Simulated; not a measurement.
Timings for MnCu3: PBE and r²SCAN

The system is a crystal of composition MnCu3. A relaxation of cell and atoms at the r²SCAN level (4 atoms, 12×12×12 k mesh) took 2.9 min, on 1 thread of an Intel Xeon Platinum 8488C (Sapphire Rapids). Every run below took under five minutes.

Starting cell: 4 atoms, space group Pm-3m, edges of 3.661 Å, angles of 90°, 12.26 Å³ per atom. Relaxations of cell and atoms, run with an electronic-structure code. Further output: populations. Settings: spin-polarised.

Method  Basis        k mesh    Relaxed volume (Å³/atom)  Gap (eV)  Net moment (μB)  Wall time  Hardware
PBE     PAW, 420 eV  6×6×6     12.66                     none      3.97             8.0 s      1 thread, AMD EPYC 9R45 (Zen 5)
r²SCAN  PAW, 500 eV  12×12×12  12.41                     none      4.24             2.9 min    1 thread, Intel Xeon Platinum 8488C (Sapphire Rapids)

No ratio is drawn from the two times, since the runs differ in hardware and settings.

The r²SCAN run was launched with:
    dft run input.yaml --threads 1 --pin off --max-ram 3072MiB --backend cpu --events-out ev --progress --plain --runs-dir out

Each time is the wall time of a single run on a host shared with other jobs, which makes it rough. The times of the program are those of a development build of December 2026. With spin, its times can include a search for a lower state. Some runs may not have reached the lowest state. The results hold for the settings shown, and need not be converged.
